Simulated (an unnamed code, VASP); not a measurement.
# Timings for K3LuF6: PBEsol and r²SCAN

The system is a crystal of composition K3LuF6. A relaxation of cell and atoms at the r²SCAN+rVV10 level (10 atoms, 4×4×4 k mesh) finished in 5.7 min in the unnamed code, on 4 threads of an Intel Xeon at 2.5 GHz (Skylake/Cascade Lake).

Starting cell: 10 atoms, space group R3, edges of 6.507 Å, angles of 58.4°, 18.77 Å³ per atom. Relaxation of cell and atoms, computed with the unnamed code. Settings: plane waves to 500 eV with PAW; a 4×4×4 k mesh; no spin polarisation. r²SCAN+rVV10 took 5.7 min on 4 threads of an Intel Xeon at 2.5 GHz (Skylake/Cascade Lake). Result: relaxed volume 18.25 Å³/atom, gap 5.96 eV.

The cell is the same as at the start above. Single point with forces, stress and fields on a grid, computed with VASP 6.6.1. Settings: plane waves to 600 eV with PAW (F, K_sv, Lu); a 4×4×4 k mesh; no spin polarisation; PBEsol. Result: gap 5.44 eV, pressure 0.2 GPa, largest force 0.082 eV/Å.

The r²SCAN+rVV10 run was launched with `dft run input.yaml --threads 4 --pin off --max-ram 4608MiB --backend cpu --events-out ev --progress --plain --runs-dir out`.

Times are wall-clock times, each measured once on a host shared with other jobs, which makes it rough. The unnamed code was a development build of December 2026, and later builds may differ in speed. Gaps are read on the k mesh, which can miss the band edges. The results hold for the settings shown, and need not be converged.
